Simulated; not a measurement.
# Timings for TiNH3Cl3F: PBE and B3LYP

TiNH3Cl3F has 9 atoms, and is taken here as neutral and with spin multiplicity 1. A geometry optimisation at the B3LYP-D4/def2-SVP level (128 basis functions) needed 76 s, on 4 threads of an Arm Neoverse V1. Every run below took under five minutes.

Neighbour distances at the start include: Ti–Cl 2.19 Å, Ti–F 1.80 Å, Ti–N 1.83 Å, Cl–H 1.33 Å. No bond of normal length joins TiNH2Cl2F and HCl, which come within 2.11 Å. Geometry optimisation, computed with an electronic-structure code. Settings: def2-SVP (128 functions). B3LYP-D4 took 76 s on 4 threads of an Arm Neoverse V1. Result: energy −2386.13402 hartree, dipole 1.86 D.

Neighbour distances at the start include: Ti–Cl 2.19 to 2.20 Å, Ti–F 1.73 Å, Ti–N 2.00 Å, Cl–H 1.34 Å. No bond of normal length joins TiNH2Cl2F and HCl, which come within 2.25 Å. Geometry optimisation, computed with an electronic-structure code. Settings: def2-SVP (128 functions). PBE took 30 s on 4 threads of an Arm Neoverse V1. Result: energy −2385.12471 hartree, dipole 2.87 D.

The B3LYP-D4 run was launched with `dft run input.yaml --threads 4 --pin off --max-ram 5120MiB --backend cpu --events-out ev --progress --plain --runs-dir out`.

Times are wall-clock times, each measured once on a host shared with other jobs, which makes it rough. The program was a development build of December 2026, and later builds may differ in speed. Unless noted, its times include a search for a lower state from other starts. The results hold for the settings shown, and need not be converged.
